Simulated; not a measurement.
# The cost of calculations on C3H6Si

C3H6Si (SMILES C=C1C[SiH2]1) has 10 atoms, and is taken here as neutral and with spin multiplicity 3, which need not be its ground state. A run at the B2PLYP/ANO-RCC-VTZP level (208 basis functions) finished in 1.9 min, on 2 threads of an Arm Neoverse V2. Every run below took under five minutes.

Neighbour distances: Si–C 1.82 to 1.87 Å, C–C 1.32 to 1.51 Å, Si–H 1.48 Å, C–H 1.09 Å. Single point, computed with an electronic-structure code. Settings: ANO-RCC-VTZP (208 functions); unrestricted. B2PLYP (8 frozen orbitals) took 1.9 min on 2 threads of an Arm Neoverse V2. Result: energy −407.66845 hartree.

Another geometry was used too. Neighbour distances: Si–C 1.86 to 1.90 Å, C–C 1.31 to 1.51 Å, Si–H 1.45 Å, C–H 1.08 Å. Single point, run with an electronic-structure code. Settings: def2-SVP (90 functions); unrestricted; no search from other starts. r²SCAN-D4 took 2.9 s on 2 threads of an Intel Xeon at 2.7 GHz. Result: energy −406.91508 hartree.

The B2PLYP/ANO-RCC-VTZP run was launched with `dft run in.yaml --threads 2 --pin off --events-out ev --progress --plain --max-ram 4352MiB`.

Each time is the wall time of a single run on a host shared with other jobs, which makes it rough. The program was a development build of December 2026, and later builds may differ in speed. Unless noted, its times include a search for a lower state from other starts. The results hold for the settings shown, and need not be converged.
